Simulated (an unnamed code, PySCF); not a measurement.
# How long does PBE0 take for B6SiH12?

B6SiH12 has 19 atoms, and is taken here as neutral and with spin multiplicity 1. An NMR calculation at the PBE0/6-31++G** level (202 basis functions) took 22 s in PySCF, on 1 thread of an Intel Xeon Platinum 8581C (Emerald Rapids).

Neighbour distances: B–Si 1.97 Å, B–B 1.62 to 1.95 Å, Si–H 1.47 to 1.48 Å, B–H 1.17 to 1.35 Å. NMR calculation, run with PySCF 2.14.0 (with in-house routines). Settings: 6-31++G** (202 functions); density fitting. PBE0 took 22 s on 1 thread of an Intel Xeon Platinum 8581C (Emerald Rapids). Result: mean H shielding 29.09 ppm, HOMO–LUMO gap 5.52 eV.

Neighbour distances at the start: B–Si 1.96 Å, B–B 1.61 to 1.87 Å, Si–H 1.47 to 1.48 Å, B–H 1.17 to 1.43 Å. Geometry optimisation, run with the unnamed code. Settings: def2-SVP (162 functions); no search from other starts; PBE-D4. Result: energy −445.19023 hartree, HOMO–LUMO gap 4.18 eV, dipole 2.46 D.

Each time is the wall time of a single run on a host shared with other jobs, which makes it rough. Results belong to these settings; their convergence is not shown here.
